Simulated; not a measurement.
# What PBEsol and r²SCAN cost for Ga13B3As16

The system is a periodic cell of composition Ga13B3As16. A run at the r²SCAN level (64 atoms, 1×1×1 shifted k mesh) finished in 6.7 s, on one NVIDIA GB300 GPU and 8 threads of an Arm Neoverse V2. Every run below took under a minute.

Cell: 64 atoms, space group P1, edges of 10.979 Å, angles of 90°, 20.68 Å³ per atom. Single point with forces, populations and analysis of states, run with an electronic-structure code. Settings: plane waves to 500 eV with PAW; a 1×1×1 shifted k mesh; no spin polarisation; symmetry off. r²SCAN took 6.7 s on one NVIDIA GB300 GPU and 8 threads of an Arm Neoverse V2. Result: gap 1.59 eV, largest force 0.167 eV/Å.

Starting cell: 64 atoms, space group P1, edges of 10.981 Å, angles of 90°, 20.69 Å³ per atom. Relaxation of the atoms and part of the cell, run with an electronic-structure code. Further output: populations. Settings: plane waves to 420 eV with PAW; a 1×1×1 shifted k mesh; no spin polarisation; symmetry off. PBEsol took 9.9 s on one NVIDIA GB300 GPU and 8 threads of an Arm Neoverse V2. Result: relaxed volume 20.68 Å³/atom, gap 1.18 eV.

The r²SCAN run was launched with `dft run in.yaml --threads 8 --pin off --max-ram 118750MiB --runs-dir r --events-out ev --progress --plain --backend cuda --devices 0,`.

Times are wall-clock times, each measured once on a shared host, where other jobs can slow it. Other jobs may have used the GPU too. The times of the program are those of a development build of December 2026. Gaps are read on the k mesh, which can miss the band edges. Results belong to these settings; their convergence is not shown here.
